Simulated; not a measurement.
# Timings for C8H11N: r²SCAN, PBE0 and more

C8H11N (SMILES CC=C1CCC(C#N)C1) has 20 atoms, and is taken here as neutral and with spin multiplicity 1. A run at the PBE0-D4/def2-TZVP level (345 basis functions) finished in 5.1 s, on 4 threads of an AMD EPYC 7R43 (Zen 3). Every run below took under ten seconds.

Neighbour distances: C–N 1.14 Å, C–C 1.32 to 1.54 Å, C–H 1.08 to 1.10 Å. Single points, run with an electronic-structure code. Hardware for each run: 4 threads of an AMD EPYC 7R43 (Zen 3).
- r²SCAN-D4 (def2-SVP, 181 functions; no search from other starts): 2.0 s; energy −365.70433 hartree
- HF (STO-3G, 56 functions): 0.30 s; energy −359.38170 hartree

No ratio is drawn from the two times, since the runs differ in settings.

Another geometry was used too. Neighbour distances: C–N 1.16 Å, C–C 1.34 to 1.55 Å, C–H 1.10 to 1.11 Å. Single point, run with an electronic-structure code. Settings: def2-TZVP (345 functions). PBE0-D4 took 5.1 s on 4 threads of an AMD EPYC 7R43 (Zen 3). Result: energy −365.89928 hartree.

The PBE0-D4/def2-TZVP run was launched with `dft run input.yaml --threads 4 --pin off --max-ram 8700MiB --events-out events.jsonl --progress --plain --runs-dir runs`.

Each time is the wall time of a single run on a shared host, where other jobs can slow it. The times of the program are those of a development build of December 2026. Unless noted, its times include a search for a lower state from other starts. Results belong to these settings; their convergence is not shown here.
